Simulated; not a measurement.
# Al4N at 2 levels of theory: results, times and hardware

The system is a crystal of composition Al4N. A run at the r²SCAN level (5 atoms, 12×12×12 k mesh) finished in 25 s, on 1 thread of an Arm Neoverse V2. Every run below took under five minutes.

Cell: 5 atoms, space group R-3m, edges of 9.270 Å, angles of 18°, 13.33 Å³ per atom. Single points with forces and stress, run with an electronic-structure code. Settings: a 12×12×12 k mesh; no spin polarisation. Hardware for each run: 1 thread of an Arm Neoverse V2.
- PBE (plane waves to 420 eV with PAW; also bands on a path, DOS, Bader charges, populations and fields on a grid): 74 s; no gap, pressure 0.0 GPa, largest force 0.004 eV/Å
- r²SCAN (plane waves to 500 eV with PAW): 25 s; no gap, pressure −3.8 GPa, largest force 0.161 eV/Å

No ratio is drawn from the two times, since the runs differ in settings.

The r²SCAN run was launched with `dft run input.yaml --threads 1 --pin off --max-ram 2560MiB --backend cpu --events-out ev --progress --plain --runs-dir out`.

Each time is the wall time of a single run on a shared host, where other jobs can slow it. The program was a development build of December 2026, and later builds may differ in speed. Results belong to these settings; their convergence is not shown here.
